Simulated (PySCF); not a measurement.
What mPW1PW91 and PBE0 cost for C7H7N

C7H7N (SMILES [H]N=CC=C1C=CC=C1) has 15 atoms, and is taken here as neutral and with spin multiplicity 1. An NMR calculation at the PBE0/pcSseg-1 level (171 basis functions) finished in 21 s in PySCF, on 1 thread of an Arm Neoverse V2.

Neighbour distances: C–N 1.26 Å, C–C 1.34 to 1.46 Å, N–H 1.02 Å, C–H 1.07 to 1.10 Å. NMR calculations with field gradients and a triplet excitation, computed with PySCF 2.14.0 (with in-house routines). Settings: pcSseg-1 (171 functions); density fitting. Each one ran with 1 thread of an Arm Neoverse V2.

Method    Mean C shielding (ppm)  Mean H shielding (ppm)  HOMO–LUMO gap (eV)  Wall time
PBE0      41.0                    23.82                   3.98                21 s
mPW1PW91  40.2                    23.90                   3.98                20 s

No ratio is drawn from the two times, since the runs differ in settings.

Each time is the wall time of a single run on a host shared with other jobs, which makes it rough. The results hold for the settings shown, and need not be converged.
